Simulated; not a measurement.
# How long does PBE0 take for InNH3F3?

InNH3F3 has 8 atoms, and is taken here with a charge of +1 and with spin multiplicity 2. A run at the PBE0-D4/def2-TZVP level (192 basis functions) needed 25 s, on 4 threads of an Arm Neoverse N1, building on an earlier run. Every run below took under a minute.

Neighbour distances: In–F 1.96 Å, In–N 2.28 Å, N–H 1.02 Å. Single points, run with an electronic-structure code. Settings: def2-TZVP (192 functions); unrestricted; no search from other starts; core potential; started from an earlier run. Hardware for each run: 4 threads of an Arm Neoverse N1.

| Method | Energy (hartree) | Wall time |
| --- | --- | --- |
| PBE-D4 | −545.74851 | 15 s |
| r²SCAN-D4 | −546.00338 | 47 s |
| PBE0-D4 | −545.71146 | 25 s |

No ratio to PBE-D4 is drawn for r²SCAN-D4 or PBE0-D4, because of a start from an earlier run.

The PBE0-D4 run was launched with `dft run in.yaml --threads 4 --pin off --events-out ev --progress --plain --max-ram 3916MiB`.

Each time is the wall time of a single run on a host shared with other jobs, which makes it rough. The program was a development build of December 2026, and later builds may differ in speed. Results belong to these settings; their convergence is not shown here.
